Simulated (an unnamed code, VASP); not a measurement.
# Timings for B4Si4C4P4: HSE06 and more

The system is an interface cell of composition B4Si4C4P4. A run at the HSE06 level (16 atoms, 6×4×2 k mesh) took 19 s in the unnamed code, on one NVIDIA H100 GPU and 2 threads of an AMD EPYC 7R13 (Zen 3).

Cell: 16 atoms, edges of 3.097, 4.380 and 12.665 Å, angles of 90°. Single points, run with the unnamed code. Settings: no spin polarisation. Hardware for each run: one NVIDIA H100 GPU and 2 threads of an AMD EPYC 7R13 (Zen 3).

| Method | Basis | k mesh | Gap (eV) | Largest force (eV/Å) | Wall time | Notes |
| --- | --- | --- | --- | --- | --- | --- |
| r²SCAN | PAW (an earlier set), 500 eV | 8×6×2 | 0.63 | 0.201 | 3.8 s | also forces |
| HSE06 | PAW (an earlier set), 420 eV | 6×4×2 | 1.12 | – | 19 s |  |

No ratio is drawn from the two times, since the runs differ in settings.

The cell is the same as above. Single points with forces and stress, run with VASP 6.6.1. Settings: an 8×6×2 k mesh; no spin polarisation.

| Method | Basis | Gap (eV) | Largest force (eV/Å) | Hardware |
| --- | --- | --- | --- | --- |
| PBE | PAW (B, C, P, Si), 520 eV | 0.40 | 0.017 | 1 MPI rank, Intel Xeon |
| r²SCAN | PAW (B, C, P, Si), 580 eV | 0.65 | 0.229 | 1 MPI rank, AMD EPYC (Zen 5) |

Each step of the r²SCAN (VASP) run was launched with `mpirun -np 1 vasp_std > vasp.out`.

Each time is the wall time of a single run on a shared host, where other jobs can slow it. Other jobs may have used the GPU too. The times of the unnamed code are those of a development build of December 2026. Gaps lie between the cell's highest filled and lowest empty level on the k mesh. The results hold for the settings shown, and need not be converged.
